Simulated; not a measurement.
What PBE and CCSD(T) cost for Ru2Al

Ru2Al has 3 atoms, and is taken here with a charge of +1 and with spin multiplicity 5, which need not be its ground state. A run at the CCSD(T)/def2-TZVPP level (154 basis functions) needed 2.2 min, on 4 threads of an Arm Neoverse N1, building on an earlier run. Every run below took under five minutes.

Neighbour distances: Ru–Ru 2.32 Å, Ru–Al 2.34 to 2.41 Å. Single points, run with an electronic-structure code. Settings: unrestricted; no search from other starts. Each run used 4 threads of an Arm Neoverse N1.

Method      Basis                       Energy (hartree)  Correlation energy (hartree)  Wall time  Notes
PBE-D4      def2-TZVP (117 functions)   −431.88124        –                             3.2 s      core potential; started from an earlier run
revPBE-D4   def2-TZVP (117 functions)   −432.04231        –                             3.9 s      core potential; started from an earlier run
r²SCAN-D4   def2-TZVP (117 functions)   −431.99839        –                             20 s       core potential; started from an earlier run
HF          STO-3G (63 functions)       −9034.30529       –                             3.1 s
B3LYP-D4    def2-TZVP (117 functions)   −432.01708        –                             11 s       core potential; started from an earlier run
r²SCAN0-D4  def2-TZVP (117 functions)   −431.87061        –                             24 s       core potential; started from an earlier run
r²SCANh-D4  def2-TZVP (117 functions)   −431.94498        –                             22 s       core potential; started from an earlier run
PBE-QIDH    def2-TZVP (117 functions)   −431.45556        –                             11 s       5 frozen orbitals; core potential; started from an earlier run
MP2         def2-TZVP (117 functions)   −430.78930        −0.89228                      2.9 s      5 frozen orbitals; core potential; started from an earlier run
RPA@PBE     def2-TZVP (117 functions)   −431.15031        −1.42982                      5.5 s      5 frozen orbitals; core potential; started from an earlier run
CCSD(T)     def2-TZVPP (154 functions)  −431.10953        −1.20621                      2.2 min    5 frozen orbitals; core potential; started from an earlier run

No ratio to PBE-D4/def2-TZVP is drawn for the higher levels, because of different settings or a start from an earlier run. ⟨S²⟩ of the unrestricted determinant reaches 9.32, against 6.00 for a pure spin state. The T1 diagnostic reaches 0.084, so coupled cluster is less dependable here than usual.

The CCSD(T)/def2-TZVPP run was launched with:
    dft run in.yaml --threads 4 --pin off --events-out ev --progress --plain --max-ram 3916MiB

Times are wall-clock times, each measured once on a shared host, where other jobs can slow it. The program was a development build of December 2026, and later builds may differ in speed. Results belong to these settings; their convergence is not shown here.
